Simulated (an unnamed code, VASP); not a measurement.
# Na2ZnF4 at 2 levels of theory: results, times and hardware

The system is a crystal of composition Na2ZnF4. A relaxation of cell and atoms at the r²SCAN+rVV10 level (7 atoms, 6×6×6 k mesh) needed 87 s in the unnamed code, on 4 threads of an Arm Neoverse V1.

Starting cell: 7 atoms, space group I-4, edges of 6.344 Å, angles of 134.3°, 134.3° and 66.6°, 18.38 Å³ per atom. Relaxation of cell and atoms, run with the unnamed code. Settings: plane waves to 500 eV with PAW; a 6×6×6 k mesh; no spin polarisation. r²SCAN+rVV10 took 87 s on 4 threads of an Arm Neoverse V1. Result: relaxed volume 17.75 Å³/atom, gap 5.31 eV.

The cell is the same as at the start above. Single point with forces, stress and fields on a grid, computed with VASP 6.6.1. Settings: plane waves to 520 eV with PAW (F, Na_pv, Zn); a 6×6×6 k mesh; no spin polarisation; PBEsol. Result: gap 4.73 eV, pressure 0.2 GPa, largest force 0.089 eV/Å.

The r²SCAN+rVV10 run was launched with `dft run input.yaml --threads 4 --pin off --max-ram 4608MiB --backend cpu --events-out ev --progress --plain --runs-dir out`.

Each time is the wall time of a single run on a shared host, where other jobs can slow it. The times of the unnamed code are those of a development build of December 2026. Gaps are read on the k mesh, which can miss the band edges. Results belong to these settings; their convergence is not shown here.
